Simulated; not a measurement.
The cost of calculations on AlSiH3O2

AlSiH3O2 (SMILES O[SiH+][O][AlH]) has 7 atoms, and is taken here with a charge of +1 and with spin multiplicity 2. A run at the CCSD(T)/def2-SVP level (79 basis functions) took 5.4 s, on 2 threads of an Arm Neoverse V1. Every run below took under ten seconds.

Neighbour distances include: Si–O 1.56 to 1.58 Å, Al–O 1.82 Å, Si–H 1.46 Å, Al–H 1.59 Å. Single points, computed with an electronic-structure code. Settings: unrestricted. Hardware for each run: 2 threads of an Arm Neoverse V1.

Method   Basis                       Energy (hartree)  Correlation energy (hartree)  Wall time  Notes
PBE0     def2-TZVPD (193 functions)  −683.67546        –                             8.7 s      also forces
MP2      def2-TZVPP (188 functions)  −682.89731        −0.61896                      3.6 s      12 frozen orbitals
CCSD(T)  def2-SVP (79 functions)     −682.41047        −0.52460                      5.4 s      12 frozen orbitals

No ratio to PBE0/def2-TZVPD is drawn for MP2/def2-TZVPP or CCSD(T)/def2-SVP, since the runs differ in settings.

Another geometry was used too. Neighbour distances include: Si–O 1.56 to 1.57 Å, Al–O 1.76 Å, Si–H 1.44 Å, Al–H 1.56 Å. Single point, run with an electronic-structure code. Settings: def2-SVP (79 functions); unrestricted; no search from other starts. r²SCAN-D4 took 2.7 s on 2 threads of an Arm Neoverse V1. Result: energy −683.56140 hartree.

The CCSD(T)/def2-SVP run was launched with:
    dft run input.yaml --threads 2 --pin off --max-ram 4350MiB --events-out events.jsonl --progress --plain --runs-dir runs

Each time is the wall time of a single run on a host shared with other jobs, which makes it rough. The times of the program are those of a development build of December 2026. Unless noted, its times include a search for a lower state from other starts. The results hold for the settings shown, and need not be converged.
